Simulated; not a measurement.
# CH6InNS: results and run times by method

CH6InNS (SMILES [CH3][In]([NH2])[SH]) has 10 atoms, and is taken here as neutral and with spin multiplicity 1. A run at the CCSD(T)/def2-TZVPP level (238 basis functions) needed 38 s, on 4 threads of an Intel Xeon 6975P-C (Granite Rapids). Every run below took under a minute.

Neighbour distances include: In–S 2.40 Å, In–N 2.02 Å, In–C 2.14 Å, S–H 1.34 Å. Single points, computed with an electronic-structure code. Settings: core potential. Hardware for each run: 4 threads of an Intel Xeon 6975P-C (Granite Rapids).

| Method | Basis | Energy (hartree) | Correlation energy (hartree) | HOMO–LUMO gap (eV) | Dipole (D) | Wall time | Notes |
| --- | --- | --- | --- | --- | --- | --- | --- |
| LDA | def2-TZVPP (238 functions) | −682.35315 | – | 4.09 | – | 0.70 s |  |
| BLYP-D4 | def2-TZVPP (238 functions) | −684.81431 | – | 4.02 | – | 1.1 s |  |
| B97M-V | def2-TZVPP (238 functions) | −684.78307 | – | 4.55 | – | 3.6 s |  |
| r²SCAN-D4 | def2-TZVPP (238 functions) | −684.88216 | – | 4.70 | 2.31 | 2.1 s | also forces |
| CAM-B3LYP-D4 | def2-TZVPP (238 functions) | −684.83824 | – | 8.41 | – | 1.8 s |  |
| HSE06-D4 | def2-TZVPP (238 functions) | −684.62993 | – | 5.47 | – | 1.7 s |  |
| PBE0-D4 | def2-TZVPP (238 functions) | −684.64457 | – | 6.23 | – | 1.5 s |  |
| PBE-QIDH | def2-TZVPP (238 functions) | −684.33801 | – | – | – | 2.7 s | 11 frozen orbitals |
| MP2 | def2-QZVPP (446 functions) | −683.76371 | −1.09982 | – | – | 9.5 s | 11 frozen orbitals |
| RPA@PBE | def2-TZVPP (238 functions) | −683.95955 | −1.36869 | – | – | 3.4 s | 11 frozen orbitals |
| CCSD(T) | def2-TZVPP (238 functions) | −683.57991 | −0.93365 | – | – | 38 s | 11 frozen orbitals |

On like hardware and at like settings, PBE-QIDH/def2-TZVPP took about 2.5 times as long as BLYP-D4/def2-TZVPP, RPA@PBE/def2-TZVPP about 3.0 times and CCSD(T)/def2-TZVPP about 35 times. No ratio to BLYP-D4/def2-TZVPP is drawn for r²SCAN-D4/def2-TZVPP or MP2/def2-QZVPP, since the runs differ in settings.

The CCSD(T)/def2-TZVPP run was launched with `dft run in.yaml --threads 4 --pin off --events-out ev --progress --plain --max-ram 10444MiB`.

Times are wall-clock times, each measured once on a shared host, where other jobs can slow it. The program was a development build of December 2026, and later builds may differ in speed. Unless noted, its times include a search for a lower state from other starts. The results hold for the settings shown, and need not be converged.
